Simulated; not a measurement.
The cost of calculations on C2H6AlNSe

C2H6AlNSe (SMILES [CH3][AlH][C](=N)[SeH]) has 11 atoms, and is taken here as neutral and with spin multiplicity 1. A run at the CCSD(T)/def2-TZVPP level (267 basis functions) needed 78 s, on 4 threads of an AMD EPYC 9R45 (Zen 5). Every run below took under five minutes.

Neighbour distances include: C–Se 1.95 Å, Al–C 1.95 to 1.99 Å, C–N 1.27 Å, Se–H 1.47 Å. Single points, run with an electronic-structure code. Hardware for each run: 4 threads of an AMD EPYC 9R45 (Zen 5).

Method     Basis                       Energy (hartree)  Correlation energy (hartree)  HOMO–LUMO gap (eV)  Dipole (D)  Wall time  Notes
PBE-D4     def2-TZVPP (267 functions)  −2777.93418       –                             3.01                1.68        1.2 s      also forces
r²SCAN-D4  def2-TZVPP (267 functions)  −2778.48074       –                             3.45                1.73        1.9 s      also forces
PBE0-D4    def2-TZVPP (267 functions)  −2778.04043       –                             5.06                –           1.5 s
ωB97M-V    def2-TZVPP (267 functions)  −2778.37947       –                             8.93                1.76        4.9 s      also forces
ωB97X-V    def2-TZVPP (267 functions)  −2778.29041       –                             9.28                –           3.5 s
B2PLYP     def2-TZVPP (267 functions)  −2777.98309       –                             –                   –           2.8 s      17 frozen orbitals
MP2        def2-QZVPP (510 functions)  −2776.77006       −1.23736                      –                   –           12 s       17 frozen orbitals
CCSD(T)    def2-TZVPP (267 functions)  −2776.44337       −0.97132                      –                   –           78 s       17 frozen orbitals

On like hardware and at like settings, r²SCAN-D4/def2-TZVPP took about 1.6 times as long as PBE-D4/def2-TZVPP, and ωB97M-V/def2-TZVPP about 4.1 times. No ratio to PBE-D4/def2-TZVPP is drawn for the other higher levels, since the runs differ in settings.

The CCSD(T)/def2-TZVPP run was launched with:
    dft run in.yaml --threads 4 --pin off --events-out ev --progress --plain --max-ram 10444MiB

Times are wall-clock times, each measured once on a host shared with other jobs, which makes it rough. The program was a development build of December 2026, and later builds may differ in speed. Unless noted, its times include a search for a lower state from other starts. The results hold for the settings shown, and need not be converged.
